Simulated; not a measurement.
# Timings for CHGeLiZn: HF and r²SCAN

CHGeLiZn has 5 atoms, and is taken here as neutral and with spin multiplicity 1. A run at the r²SCAN-D4/def2-SVP level (91 basis functions) finished in 14 s, on 1 thread of an Intel Xeon at 2.5 GHz (Skylake/Cascade Lake). Every run below took under a minute.

Neighbour distances include: Zn–Ge 2.51 Å, Ge–C 1.85 Å, Zn–C 1.92 Å, Li–Ge 2.77 Å. Single points, run with an electronic-structure code. Hardware for each run: 1 thread of an Intel Xeon at 2.5 GHz (Skylake/Cascade Lake).

| Method | Basis | Energy (hartree) | Wall time | Notes |
| --- | --- | --- | --- | --- |
| r²SCAN-D4 | def2-SVP (91 functions) | −3901.84263 | 14 s | no search from other starts |
| HF | STO-3G (47 functions) | −3854.25389 | 15 s |  |

No ratio is drawn from the two times, since the runs differ in settings. A busy host probably lengthened the runs of r²SCAN-D4/def2-SVP and HF/STO-3G.

The r²SCAN-D4/def2-SVP run was launched with `dft run input.yaml --threads 1 --pin off --max-ram 2610MiB --events-out events.jsonl --progress --plain --runs-dir runs`.

Times are wall-clock times, each measured once on a shared host, where other jobs can slow it. The times of the program are those of a development build of December 2026. Unless noted, its times include a search for a lower state from other starts. Results belong to these settings; their convergence is not shown here.
